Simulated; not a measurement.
# What r²SCAN and PBE0 cost for C2HGaSe

C2HGaSe (SMILES C#[C][Ga+][Se-]) has 5 atoms, and is taken here as neutral and with spin multiplicity 3, which need not be its ground state. A run at the PBE0/def2-TZVPD level (194 basis functions) took 4.8 min, on 2 threads of an Intel Xeon at 2.5 GHz (Skylake/Cascade Lake).

Neighbour distances: Ga–Se 2.54 Å, Ga–C 2.07 Å, C–C 1.21 Å, C–H 1.06 Å. Single points, computed with an electronic-structure code. Settings: unrestricted. Hardware for each run: 2 threads of an Intel Xeon at 2.5 GHz (Skylake/Cascade Lake).
- r²SCAN-D4 (def2-SVP, 97 functions; no search from other starts): 9.0 s; energy −4402.46383 hartree
- HF (STO-3G, 47 functions): 54 s; energy −4349.85676 hartree

No ratio is drawn from the two times, since the runs differ in settings. ⟨S²⟩ of the unrestricted determinant reaches 2.50, against 2.00 for a pure spin state.

Another geometry was used too. Neighbour distances: Ga–Se 2.14 Å, Ga–C 1.88 Å, C–C 1.22 Å, C–H 1.08 Å. Single point, computed with an electronic-structure code. Settings: def2-TZVPD (194 functions); unrestricted. PBE0 took 4.8 min on 2 threads of an Intel Xeon at 2.5 GHz (Skylake/Cascade Lake). Result: energy −4402.46785 hartree.

The PBE0/def2-TZVPD run was launched with `dft run input.yaml --threads 2 --pin off --max-ram 4350MiB --events-out events.jsonl --progress --plain --runs-dir runs`.

Each time is the wall time of a single run on a shared host, where other jobs can slow it. The program was a development build of December 2026, and later builds may differ in speed. Unless noted, its times include a search for a lower state from other starts. The results hold for the settings shown, and need not be converged.
